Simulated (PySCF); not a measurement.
# What KT3 and PBE0 cost for C7H9FO

C7H9FO (SMILES O=C1CC2CCC1C2F) has 18 atoms, and is taken here as neutral and with spin multiplicity 1. An NMR calculation at the PBE0/pcSseg-1 level (198 basis functions) finished in 33 s in PySCF, on 1 thread of an Arm Neoverse V1. Every run below took under a minute.

Neighbour distances: C–F 1.37 Å, C–O 1.20 Å, C–C 1.51 to 1.54 Å, C–H 1.09 Å. NMR calculations, run with PySCF 2.14.0 (with in-house routines). Settings: pcSseg-1 (198 functions); density fitting. Hardware for each run: 1 thread of an Arm Neoverse V1.

| Method | Mean C shielding (ppm) | Mean H shielding (ppm) | HOMO–LUMO gap (eV) | Wall time | Notes |
| --- | --- | --- | --- | --- | --- |
| KT3 | 114.1 | 29.34 | 4.08 | 50 s |  |
| PBE0 | 113.7 | 29.31 | 6.54 | 33 s | also field gradients |

No ratio is drawn from the two times, since the runs differ in settings.

Each time is the wall time of a single run on a shared host, where other jobs can slow it. Results belong to these settings; their convergence is not shown here.
